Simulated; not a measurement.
What PBE and CCSD(T) cost for C2Ti2

C2Ti2 has 4 atoms, and is taken here as neutral and with spin multiplicity 1. A run at the CCSD(T)/def2-TZVPP level (190 basis functions) needed 5.7 min, on 2 threads of an Arm Neoverse V1, building on an earlier run. Every run below took under ten minutes.

Neighbour distances: Ti–Ti 1.88 Å, Ti–C 2.02 Å, C–C 1.28 Å. Single points, computed with an electronic-structure code. Settings: no search from other starts. Hardware for each run: 2 threads of an Arm Neoverse V1.

Method     Basis                       Energy (hartree)  Correlation energy (hartree)  HOMO–LUMO gap (eV)  Dipole (D)  Wall time  Notes
PBE-D4     def2-TZVP (152 functions)   −1774.36416       –                             0.33                8.29        5.0 s      started from an earlier run; also forces
revPBE-D4  def2-TZVP (152 functions)   −1774.69215       –                             0.35                –           3.7 s      started from an earlier run
B97M-V     def2-TZVP (152 functions)   −1774.44221       –                             0.50                –           17 s       started from an earlier run
r²SCAN-D4  def2-TZVP (152 functions)   −1774.76360       –                             0.52                –           9.0 s      started from an earlier run
HF         6-31G (72 functions)        −1772.00106       –                             6.97                –           2.3 s
B3LYP-D4   def2-TZVP (152 functions)   −1774.90877       –                             1.94                –           6.0 s      started from an earlier run
HSE06-D4   def2-TZVP (152 functions)   −1774.34212       –                             1.59                –           6.0 s      started from an earlier run
PBE0-D4    def2-TZVP (152 functions)   −1774.36128       –                             2.36                –           6.0 s      started from an earlier run
MP2        def2-TZVP (152 functions)   −1773.31435       −1.10283                      –                   –           37 s       12 frozen orbitals; started from an earlier run
RPA@PBE    def2-TZVP (152 functions)   −1773.71512       −1.62537                      –                   –           37 s       12 frozen orbitals; started from an earlier run
CCSD(T)    def2-TZVPP (190 functions)  −1773.45103       −1.23552                      –                   –           5.7 min    12 frozen orbitals; started from an earlier run

No ratio to PBE-D4/def2-TZVP is drawn for the higher levels, since the runs differ in settings. The T1 diagnostic reaches 0.066, so coupled cluster is less dependable here than usual.

The CCSD(T)/def2-TZVPP run was launched with:
    dft run in.yaml --threads 2 --pin off --events-out ev --progress --plain --max-ram 4352MiB

Each time is the wall time of a single run on a shared host, where other jobs can slow it. The times of the program are those of a development build of December 2026. Results belong to these settings; their convergence is not shown here.
